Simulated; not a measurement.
# Timings for C4H9O2: PBE, B2PLYP and more

C4H9O2 (SMILES CCC(=[OH+])OC) has 15 atoms, and is taken here with a charge of +1 and with spin multiplicity 1. A run at the B2PLYP/def2-TZVPP level needed 6.0 s, on 4 threads of an AMD EPYC 7R43 (Zen 3). Every run below took under ten seconds.

Neighbour distances: C–O 1.26 to 1.46 Å, C–C 1.48 to 1.52 Å, O–H 0.97 Å, C–H 1.08 to 1.10 Å. Single points, computed with an electronic-structure code. Settings: def2-TZVPP. Each run used 4 threads of an AMD EPYC 7R43 (Zen 3).

| Method | Energy (hartree) | Wall time | Notes |
| --- | --- | --- | --- |
| LDA | −305.60395 | 1.3 s |  |
| PBE-D4 | −307.79325 | 2.0 s |  |
| r²SCAN-D4 | −307.99185 | 3.6 s |  |
| B3LYP-D4 | −308.17969 | 2.7 s |  |
| PBE0-D4 | −307.81439 | 2.5 s |  |
| ωB97M-V | −308.02931 | 7.0 s |  |
| B2PLYP | −307.91213 | 6.0 s | 6 frozen orbitals |

On like hardware and at like settings, r²SCAN-D4 took about 1.8 times as long as PBE-D4, ωB97M-V about 3.5 times and B2PLYP about 3.0 times.

The B2PLYP run was launched with `dft run input.yaml --threads 4 --pin off --max-ram 10240MiB --backend cpu --events-out ev --progress --plain --runs-dir out`.

Times are wall-clock times, each measured once on a shared host, where other jobs can slow it. The program was a development build of December 2026, and later builds may differ in speed. Unless noted, its times include a search for a lower state from other starts. Results belong to these settings; their convergence is not shown here.
